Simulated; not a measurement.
# What PBE and HSE06 cost for FeSi15C16H

The system is a supercell of composition FeSi15C16H. A run at the HSE06 level (33 atoms, 1×1×1 shifted k mesh) needed 41 s, on 8 threads of an Intel Xeon Platinum 8488C (Sapphire Rapids), building on an earlier run.

Cell: 33 atoms, edges of 6.188, 6.188 and 10.129 Å, angles of 90°, 90° and 120°, 10.18 Å³ per atom. Single points with forces, run with an electronic-structure code. Settings: a 1×1×1 shifted k mesh; spin-polarised; total moment held. Hardware for each run: 8 threads of an Intel Xeon Platinum 8488C (Sapphire Rapids).

| Method | Basis | Gap (eV) | Largest force (eV/Å) | Net moment (μB) | Wall time | Notes |
| --- | --- | --- | --- | --- | --- | --- |
| PBE | PAW (an earlier set), 550 eV | 0.63 | 0.032 | 1.00 | 5.2 s |  |
| r²SCAN | PAW (an earlier set), 500 eV | 1.37 | 0.598 | 1.00 | 8.7 s |  |
| HSE06 | PAW (an earlier set), 420 eV | – | 0.640 | – | 41 s | started from an earlier run; also populations, field gradients and analysis of states |

No ratio to PBE is drawn for r²SCAN or HSE06, since the runs differ in settings. At one k point in this cell, the results of HSE06 may be off.

The HSE06 run was launched with `dft run input.yaml --threads 8 --pin off --max-ram 19783MiB --backend cpu --events-out ev --progress --plain --runs-dir out`.

Each time is the wall time of a single run on a host shared with other jobs, which makes it rough. The program was a development build of December 2026, and later builds may differ in speed. With spin, its times can include a search for a lower state. Gaps lie between the cell's highest filled and lowest empty level on the k mesh. The 1×1×1 mesh is coarse, and a denser one would cost more. Some runs may not have reached the lowest state. The results hold for the settings shown, and need not be converged.
